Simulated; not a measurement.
# How long does r²SCAN take for C2H3FSi2?

C2H3FSi2 (SMILES C#C[Si](F)=[SiH2]) has 8 atoms, and is taken here as neutral and with spin multiplicity 1. A run at the r²SCAN-D4/def2-SVP level (93 basis functions) needed 2.8 s, on 1 thread of an Arm Neoverse V2. Every run below took under ten seconds.

Neighbour distances include: Si–Si 2.22 Å, Si–F 1.64 Å, Si–C 1.85 Å, C–C 1.20 Å. Single points, run with an electronic-structure code. Each one ran with 1 thread of an Arm Neoverse V2.
- r²SCAN-D4 (def2-SVP, 93 functions; no search from other starts): 2.8 s; energy −756.30391 hartree
- HF (STO-3G, 36 functions): 0.20 s; energy −745.64861 hartree

No cost ratio is given, since the runs differ in settings.

The r²SCAN-D4/def2-SVP run was launched with `dft run input.yaml --threads 1 --pin off --max-ram 2610MiB --events-out events.jsonl --progress --plain --runs-dir runs`.

Times are wall-clock times, each measured once on a host shared with other jobs, which makes it rough. The program was a development build of December 2026, and later builds may differ in speed. Unless noted, its times include a search for a lower state from other starts. Results belong to these settings; their convergence is not shown here.
